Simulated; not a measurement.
# C2H4BClO2 at 11 levels of theory: results, times and hardware

C2H4BClO2 (SMILES BOC(Cl)C=O) has 10 atoms, and is taken here as neutral and with spin multiplicity 1. A run at the CCSD(T)/def2-TZVPP level (253 basis functions) needed 2.9 min, on 4 threads of an Intel Xeon Platinum 8175M (Skylake). Every run below took under five minutes.

Neighbour distances include: C–Cl 1.77 Å, C–O 1.19 to 1.38 Å, B–O 1.36 Å, C–C 1.53 Å. Single points, run with an electronic-structure code. Each run used 4 threads of an Intel Xeon Platinum 8175M (Skylake).

| Method | Basis | Energy (hartree) | Correlation energy (hartree) | HOMO–LUMO gap (eV) | Dipole (D) | Wall time | Notes |
| --- | --- | --- | --- | --- | --- | --- | --- |
| LDA | def2-TZVPP (253 functions) | −710.67551 | – | 3.70 | – | 1.9 s |  |
| revPBE-D4 | def2-TZVPP (253 functions) | −714.09914 | – | 3.87 | – | 2.4 s |  |
| B97M-V | def2-TZVPP (253 functions) | −714.08263 | – | 4.63 | – | 11 s |  |
| r²SCAN-D4 | def2-TZVPP (253 functions) | −714.06969 | – | 4.35 | 2.23 | 6.5 s | also forces |
| HSE06-D4 | def2-TZVPP (253 functions) | −713.77874 | – | 5.75 | – | 5.5 s |  |
| PBE0-D4 | def2-TZVPP (253 functions) | −713.79972 | – | 6.55 | – | 4.4 s |  |
| r²SCANh-D4 | def2-TZVPP (253 functions) | −714.05377 | – | 5.36 | – | 7.0 s |  |
| PBE-QIDH | def2-TZVPP (253 functions) | −713.67155 | – | – | – | 9.0 s | 10 frozen orbitals |
| MP2 | def2-QZVPP (475 functions) | −713.27769 | −1.15352 | – | – | 31 s | 10 frozen orbitals |
| RPA@PBE | def2-TZVPP (253 functions) | −713.73861 | −1.71116 | – | – | 6.0 s | 10 frozen orbitals |
| CCSD(T) | def2-TZVPP (253 functions) | −713.25469 | −1.15493 | – | – | 2.9 min | 10 frozen orbitals |

At the same numerical settings on the same kind of machine, PBE-QIDH/def2-TZVPP took about 4.8 times as long as LDA/def2-TZVPP, RPA@PBE/def2-TZVPP about 3.2 times and CCSD(T)/def2-TZVPP about 95 times. No ratio to LDA/def2-TZVPP is drawn for r²SCAN-D4/def2-TZVPP or MP2/def2-QZVPP, since the runs differ in settings.

The CCSD(T)/def2-TZVPP run was launched with `dft run in.yaml --threads 4 --pin off --events-out ev --progress --plain --max-ram 10444MiB`.

Each time is the wall time of a single run on a shared host, where other jobs can slow it. The times of the program are those of a development build of December 2026. Unless noted, its times include a search for a lower state from other starts. Results belong to these settings; their convergence is not shown here.
